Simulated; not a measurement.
# How long does r²SCAN take for Si2H2S?

Si2H2S (SMILES [Si]=S=[SiH2]) has 5 atoms, and is taken here as neutral and with spin multiplicity 1. A run at the r²SCAN-D4/def2-SVP level (64 basis functions) needed 1.1 s, on 1 thread of an Intel Xeon at 2.6 GHz (Ice Lake). Every run below took under ten seconds.

Neighbour distances: Si–S 2.05 to 2.32 Å, Si–H 1.48 to 1.49 Å. Single points, run with an electronic-structure code. Each run used 1 thread of an Intel Xeon at 2.6 GHz (Ice Lake).
- r²SCAN-D4 (def2-SVP, 64 functions; no search from other starts): 1.1 s; energy −977.96004 hartree
- HF (STO-3G, 29 functions): 0.14 s; energy −965.44573 hartree

No cost ratio is given, since the runs differ in settings.

The r²SCAN-D4/def2-SVP run was launched with `dft run input.yaml --threads 1 --pin off --max-ram 2610MiB --events-out events.jsonl --progress --plain --runs-dir runs`.

Each time is the wall time of a single run on a shared host, where other jobs can slow it. The program was a development build of December 2026, and later builds may differ in speed. Unless noted, its times include a search for a lower state from other starts. Results belong to these settings; their convergence is not shown here.
